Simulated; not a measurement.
# InSi2HF2: results and run times by method

InSi2HF2 (SMILES [F][In+][Si-](F)#[SiH]) has 6 atoms, and is taken here as neutral and with spin multiplicity 1. A run at the r²SCAN-D4/def2-SVP level (95 basis functions) finished in 1.8 s, on 1 thread of an Intel Xeon 6975P-C (Granite Rapids). Every run below took under ten seconds.

Neighbour distances include: In–Si 3.03 Å, In–F 2.11 Å, Si–Si 2.32 Å, Si–F 1.67 Å. Single points, run with an electronic-structure code. Each run used 1 thread of an Intel Xeon 6975P-C (Granite Rapids).

| Method | Basis | Energy (hartree) | HOMO–LUMO gap (eV) | Wall time | Notes |
| --- | --- | --- | --- | --- | --- |
| r²SCAN-D4 | def2-SVP (95 functions) | −968.98923 | 0.47 | 1.8 s | no search from other starts; core potential |
| HF | STO-3G (56 functions) | −6450.56849 | – | 0.97 s |  |

No ratio is drawn from the two times, since the runs differ in settings.

The r²SCAN-D4/def2-SVP run was launched with `dft run input.yaml --threads 1 --pin off --max-ram 2610MiB --events-out events.jsonl --progress --plain --runs-dir runs`.

Each time is the wall time of a single run on a shared host, where other jobs can slow it. The program was a development build of December 2026, and later builds may differ in speed. Unless noted, its times include a search for a lower state from other starts. The results hold for the settings shown, and need not be converged.
